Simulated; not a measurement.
# What PBE and r²SCAN cost for PdNi3Al4

The system is a crystal of composition PdNi3Al4. A run at the r²SCAN level (8 atoms, 10×10×6 k mesh) took 69 s, on 4 threads of an Intel Xeon Platinum 8259CL (Cascade Lake). Every run below took under five minutes.

Cell: 8 atoms, space group P4/mmm, edges of 4.144, 4.144 and 5.946 Å, angles of 90°, 12.76 Å³ per atom. Single points with forces and stress, run with an electronic-structure code. Settings: no spin polarisation. Each run used 4 threads of an Intel Xeon Platinum 8259CL (Cascade Lake).

| Method | Basis | k mesh | Gap (eV) | Pressure (GPa) | Largest force (eV/Å) | Wall time | Notes |
| --- | --- | --- | --- | --- | --- | --- | --- |
| PBE | PAW, 420 eV | 4×4×4 | none | 0.0 | 0.085 | 2.0 s |  |
| r²SCAN | PAW, 500 eV | 10×10×6 | none | −4.8 | 0.012 | 69 s | also bands on a path, DOS, Bader charges, populations and fields on a grid |

No ratio is drawn from the two times, since the runs differ in settings.

The r²SCAN run was launched with `dft run input.yaml --threads 4 --pin off --max-ram 8192MiB --backend cpu --events-out ev --progress --plain --runs-dir out`.

Times are wall-clock times, each measured once on a host shared with other jobs, which makes it rough. The times of the program are those of a development build of December 2026. Results belong to these settings; their convergence is not shown here.
